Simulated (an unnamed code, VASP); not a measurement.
# The cost of calculations on RuAs2

The system is a crystal of composition RuAs2. A relaxation of cell and atoms at the r²SCAN+rVV10 level (6 atoms, 6×6×4 k mesh) needed 73 s in the unnamed code, on 2 threads of an Arm Neoverse V1.

Starting cell: 6 atoms, space group P6_3/mmc, edges of 4.428, 4.428 and 5.508 Å, angles of 90°, 90° and 120°, 15.59 Å³ per atom. Relaxation of cell and atoms, computed with the unnamed code. Further output: fields on a grid. Settings: plane waves to 500 eV with PAW; a 6×6×4 k mesh; no spin polarisation. r²SCAN+rVV10 took 73 s on 2 threads of an Arm Neoverse V1. Result: relaxed volume 15.76 Å³/atom, no gap.

The cell is the same as at the start above. Single point with forces and stress, computed with VASP 6.6.1. Settings: plane waves to 500 eV with PAW (As, Ru_pv); a 6×6×4 k mesh; no spin polarisation; PBEsol. Result: no gap, pressure 0.4 GPa.

The r²SCAN+rVV10 run was launched with `dft run input.yaml --threads 2 --pin off --max-ram 2211MiB --backend cpu --events-out ev --progress --plain --runs-dir out`.

Each time is the wall time of a single run on a host shared with other jobs, which makes it rough. The times of the unnamed code are those of a development build of December 2026. The results hold for the settings shown, and need not be converged.
